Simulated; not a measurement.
# How long does r²SCAN take for InSi2HF2?

InSi2HF2 (SMILES F[Si]1=[SiH][In]1[F]) has 6 atoms, and is taken here as neutral and with spin multiplicity 1. A run at the r²SCAN-D4/def2-SVP level (95 basis functions) finished in 1.8 s, on 1 thread of an Intel Xeon 6975P-C (Granite Rapids).

Neighbour distances include: In–Si 2.96 to 2.99 Å, In–F 2.12 Å, Si–Si 2.40 Å, Si–F 1.65 Å. Single points, computed with an electronic-structure code. Each run used 1 thread of an Intel Xeon 6975P-C (Granite Rapids).

| Method | Basis | Energy (hartree) | HOMO–LUMO gap (eV) | Wall time | Notes |
| --- | --- | --- | --- | --- | --- |
| r²SCAN-D4 | def2-SVP (95 functions) | −968.98213 | 0.47 | 1.8 s | no search from other starts; core potential |
| HF | STO-3G (56 functions) | −6450.56755 | – | 0.89 s |  |

No ratio is drawn from the two times, since the runs differ in settings.

The r²SCAN-D4/def2-SVP run was launched with `dft run input.yaml --threads 1 --pin off --max-ram 2610MiB --events-out events.jsonl --progress --plain --runs-dir runs`.

Each time is the wall time of a single run on a host shared with other jobs, which makes it rough. The program was a development build of December 2026, and later builds may differ in speed. Unless noted, its times include a search for a lower state from other starts. Results belong to these settings; their convergence is not shown here.
